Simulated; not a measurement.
# ZnH2ClF at 12 levels of theory: results, times and hardware

ZnH2ClF has 5 atoms, and is taken here as neutral and with spin multiplicity 1. A run at the CCSD(T)/def2-TZVPP level (165 basis functions) needed 21 s, on 4 threads of an Arm Neoverse V2. Every run below took under a minute.

Neighbour distances: Zn–Cl 2.11 Å, Zn–H 1.53 Å, F–H 0.92 Å. No bond of normal length joins ZnHCl and HF, which come within 2.49 Å. The geometry need not be a minimum. Single points, run with an electronic-structure code. Hardware for each run: 4 threads of an Arm Neoverse V2.

| Method | Basis | Energy (hartree) | Correlation energy (hartree) | HOMO–LUMO gap (eV) | Wall time | Notes |
| --- | --- | --- | --- | --- | --- | --- |
| BLYP-D4 | def2-TZVPP (165 functions) | −2340.82694 | – | – | 0.90 s |  |
| PBE-D4 | def2-TZVPP (165 functions) | −2340.19796 | – | – | 0.90 s |  |
| B97M-V | def2-TZVPP (165 functions) | −2340.23940 | – | – | 3.6 s |  |
| r²SCAN-D4 | def2-TZVPP (165 functions) | −2340.66532 | – | – | 2.2 s |  |
| HF | STO-3G (34 functions) | −2311.00299 | – | – | 0.20 s |  |
| B3LYP-D4 | def2-TZVPP (165 functions) | −2340.82464 | – | – | 1.2 s |  |
| PBE0-D4 | def2-TZVPP (165 functions) | −2340.25472 | – | 8.11 | 1.4 s |  |
| ωB97M-V | def2-TZVPP (165 functions) | −2340.60001 | – | – | 4.3 s |  |
| B2PLYP | def2-TZVPP (165 functions) | −2340.28694 | – | – | 2.3 s | 15 frozen orbitals |
| MP2 | def2-QZVPP (287 functions) | −2339.12779 | −1.05293 | – | 5.5 s | 15 frozen orbitals |
| RPA@PBE | def2-TZVPP (165 functions) | −2339.32258 | −1.36924 | – | 1.9 s | 15 frozen orbitals |
| CCSD(T) | def2-TZVPP (165 functions) | −2338.99101 | −0.97560 | – | 21 s | 15 frozen orbitals |

On like hardware and at like settings, B2PLYP/def2-TZVPP took about 0.63 times as long as B97M-V/def2-TZVPP, RPA@PBE/def2-TZVPP about 0.53 times and CCSD(T)/def2-TZVPP about 5.7 times. A ratio under one can come from fewer iterations or a quieter host. No ratio to B97M-V/def2-TZVPP is drawn for MP2/def2-QZVPP, since the runs differ in settings.

The CCSD(T)/def2-TZVPP run was launched with `dft run in.yaml --threads 4 --pin off --events-out ev --progress --plain --max-ram 9574MiB`.

Times are wall-clock times, each measured once on a shared host, where other jobs can slow it. The program was a development build of December 2026, and later builds may differ in speed. Unless noted, its times include a search for a lower state from other starts. The results hold for the settings shown, and need not be converged.
